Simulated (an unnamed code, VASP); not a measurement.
# Timings for Na2GeI4: PBEsol and r²SCAN

The system is a crystal of composition Na2GeI4. A relaxation of cell and atoms at the r²SCAN+rVV10 level (7 atoms, 4×4×4 k mesh) took 77 s in the unnamed code, on 4 threads of an Arm Neoverse V2.

Starting cell: 7 atoms, space group I-42m, edges of 7.230 Å, angles of 115°, 115° and 98.9°, 40.53 Å³ per atom. Relaxation of cell and atoms, computed with the unnamed code. Settings: plane waves to 500 eV with PAW; a 4×4×4 k mesh; no spin polarisation. r²SCAN+rVV10 took 77 s on 4 threads of an Arm Neoverse V2. Result: relaxed volume 39.41 Å³/atom, gap 1.87 eV.

The cell is the same as at the start above. Single point with forces, stress and fields on a grid, run with VASP 6.6.1. Settings: plane waves to 500 eV with PAW (Ge_d, I, Na_pv); a 6×6×6 k mesh; no spin polarisation; PBEsol. Result: gap 1.77 eV, pressure 0.0 GPa.

The r²SCAN+rVV10 run was launched with `dft run input.yaml --threads 4 --pin off --max-ram 4608MiB --backend cpu --events-out ev --progress --plain --runs-dir out`.

Each time is the wall time of a single run on a host shared with other jobs, which makes it rough. The times of the unnamed code are those of a development build of December 2026. Gaps are read on the k mesh, which can miss the band edges. The results hold for the settings shown, and need not be converged.
